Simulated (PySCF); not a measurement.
# C5H4O3: results and run times by method

C5H4O3 (SMILES O=COc1ccoc1) has 12 atoms, and is taken here as neutral and with spin multiplicity 1. An NMR calculation at the PBE0/pcSseg-1 level (156 basis functions) took 15 s in PySCF, on 1 thread of an Arm Neoverse V2.

Neighbour distances: C–O 1.19 to 1.38 Å, C–C 1.36 to 1.42 Å, C–H 1.07 to 1.10 Å. NMR calculations with field gradients, run with PySCF 2.14.0 (with in-house routines). Settings: density fitting.

| Method | Basis | Mean C shielding (ppm) | Mean H shielding (ppm) | HOMO–LUMO gap (eV) | Wall time | Hardware | Notes |
| --- | --- | --- | --- | --- | --- | --- | --- |
| PBE | cc-pVDZ (132 functions) | 65.2 | 24.07 | 4.36 | 22 s | 1 thread, Arm Neoverse V1 | also a triplet excitation and fields on a grid |
| PBE0 | pcSseg-1 (156 functions) | 45.8 | 23.91 | 6.44 | 15 s | 1 thread, Arm Neoverse V2 |  |

No ratio is drawn from the two times, since the runs differ in hardware and settings.

Times are wall-clock times, each measured once on a host shared with other jobs, which makes it rough. The results hold for the settings shown, and need not be converged.
